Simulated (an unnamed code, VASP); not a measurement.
# The cost of calculations on Ga10Si12P10

The system is an interface cell of composition Ga10Si12P10. A run at the HSE06 level (32 atoms, 4×3×1 k mesh) took 45 s in the unnamed code, on one NVIDIA H100 GPU and 4 threads of an AMD EPYC 7R13 (Zen 3).

Cell: 32 atoms, edges of 3.842, 5.433 and 30.761 Å, angles of 90°. Single points with forces, populations and analysis of states, run with the unnamed code. Settings: a 4×3×1 k mesh; no spin polarisation. Each run used one NVIDIA H100 GPU and 4 threads of an AMD EPYC 7R13 (Zen 3).

| Method | Basis | Gap (eV) | Largest force (eV/Å) | Wall time |
| --- | --- | --- | --- | --- |
| r²SCAN | PAW, 500 eV | 1.06 | 0.048 | 8.0 s |
| HSE06 | PAW, 420 eV | 1.47 | 0.116 | 45 s |

No cost ratio is given, since the runs differ in settings.

The cell is the same as above. Single point with forces, stress and fields on a grid, computed with VASP 6.6.1. Settings: plane waves to 400 eV with PAW (Ga_d, P, Si); a 6×4×1 k mesh; no spin polarisation. PBEsol result: gap 0.73 eV, largest force 0.010 eV/Å.

The HSE06 run was launched with `dft run in.yaml --threads 4 --pin off --max-ram 61750MiB --runs-dir r --events-out ev --progress --plain --backend cuda --devices 0, --max-vram 37GiB`.

Times are wall-clock times, each measured once on a shared host, where other jobs can slow it. Other jobs may have used the GPU too. The times of the unnamed code are those of a development build of December 2026. Gaps lie between the cell's highest filled and lowest empty level on the k mesh. The results hold for the settings shown, and need not be converged.
